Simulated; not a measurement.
# The cost of calculations on C4H8OS2Si

C4H8OS2Si (SMILES O=CC[SiH]1SCCS1) has 16 atoms, and is taken here as neutral and with spin multiplicity 1. A run at the CCSD(T)/def2-SVP level (164 basis functions) needed 41 s, on 4 threads of an Arm Neoverse V2.

Neighbour distances include: Si–S 2.15 Å, C–S 1.83 Å, Si–C 1.90 Å, C–O 1.20 Å. Single points, computed with an electronic-structure code. Hardware for each run: 4 threads of an Arm Neoverse V2.
- MP2 (def2-TZVPP, 393 functions; 20 frozen orbitals): 11 s; energy −1316.53067 hartree, correlation energy −1.36042 hartree
- CCSD(T) (def2-SVP, 164 functions; 20 frozen orbitals): 41 s; energy −1315.71692 hartree, correlation energy −1.19483 hartree

No cost ratio is given, since the runs differ in settings.

Another geometry was used too. Neighbour distances include: Si–S 2.14 to 2.15 Å, C–S 1.82 to 1.83 Å, Si–C 1.90 Å, C–O 1.20 Å. Single point, computed with an electronic-structure code. Settings: def2-SVP (164 functions); no search from other starts. r²SCAN-D4 took 2.2 s on 4 threads of an Arm Neoverse V2. Result: energy −1317.67457 hartree.

The CCSD(T)/def2-SVP run was launched with `dft run input.yaml --threads 4 --pin off --max-ram 7830MiB --events-out events.jsonl --progress --plain --runs-dir runs`.

Times are wall-clock times, each measured once on a shared host, where other jobs can slow it. The program was a development build of December 2026, and later builds may differ in speed. Unless noted, its times include a search for a lower state from other starts. Results belong to these settings; their convergence is not shown here.
